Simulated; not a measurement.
# PtIn2 at 7 levels of theory: results, times and hardware

The system is a crystal of composition PtIn2. A run at the B3LYP level (3 atoms, 4×4×4 k mesh) finished in 23 s, on 2 threads of an Intel Xeon Platinum 8259CL (Cascade Lake). Every run below took under five minutes.

Cell: 3 atoms, space group Fm-3m, edges of 4.500 Å, angles of 60°, 21.48 Å³ per atom. Single points with forces and stress, run with an electronic-structure code. Settings: no spin polarisation.

| Method | Basis | k mesh | Gap (eV) | Pressure (GPa) | Wall time | Hardware | Notes |
| --- | --- | --- | --- | --- | --- | --- | --- |
| PBE | PAW, 420 eV | 7×7×7 | none | 5.6 | 5.4 s | 1 thread, Intel Xeon at 2.3 GHz | also bands on a path |
| PBEsol | PAW, 420 eV | 7×7×7 | none | 0.5 | 5.5 s | 1 thread, Intel Xeon at 2.3 GHz | also bands on a path |
| r²SCAN | PAW, 500 eV | 7×7×7 | none | 2.2 | 10 s | 1 thread, Intel Xeon at 2.3 GHz | also bands on a path |
| B3LYP | PAW, 420 eV | 4×4×4 | none | 7.7 | 23 s | 2 threads, Intel Xeon Platinum 8259CL (Cascade Lake) |  |
| HSE06 | PAW, 420 eV | 4×4×4 | none | 2.3 | 4.3 min | 2 threads, Intel Xeon Platinum 8259CL (Cascade Lake) | also bands on a path |
| r²SCANh | PAW, 500 eV | 4×4×4 | none | 1.4 | 21 s | 1 × NVIDIA H100 + 2 threads, AMD EPYC 7R13 (Zen 3) |  |

No ratio to PBE is drawn for the higher levels, since the runs differ in hardware or settings.

The starting cell is the same as above. Relaxations of cell and atoms, run with an electronic-structure code. Settings: no spin polarisation.

| Method | Basis | k mesh | Relaxed volume (Å³/atom) | Gap (eV) | Wall time | Hardware |
| --- | --- | --- | --- | --- | --- | --- |
| PBE-D3(BJ) | PAW, 420 eV | 7×7×7 | 21.87 | none | 6.9 s | 1 thread, Intel Xeon at 2.3 GHz |
| r²SCAN | PAW, 500 eV | 12×12×12 | 21.89 | none | 90 s | 1 thread, Arm Neoverse V1 |

No cost ratio is given, since the runs differ in hardware and settings.

The B3LYP run was launched with `dft run input.yaml --threads 2 --pin off --max-ram 5632MiB --backend cpu --events-out ev --progress --plain --runs-dir out`.

Each time is the wall time of a single run on a shared host, where other jobs can slow it. Other jobs may have used the GPU too. The times of the program are those of a development build of December 2026. The results hold for the settings shown, and need not be converged.
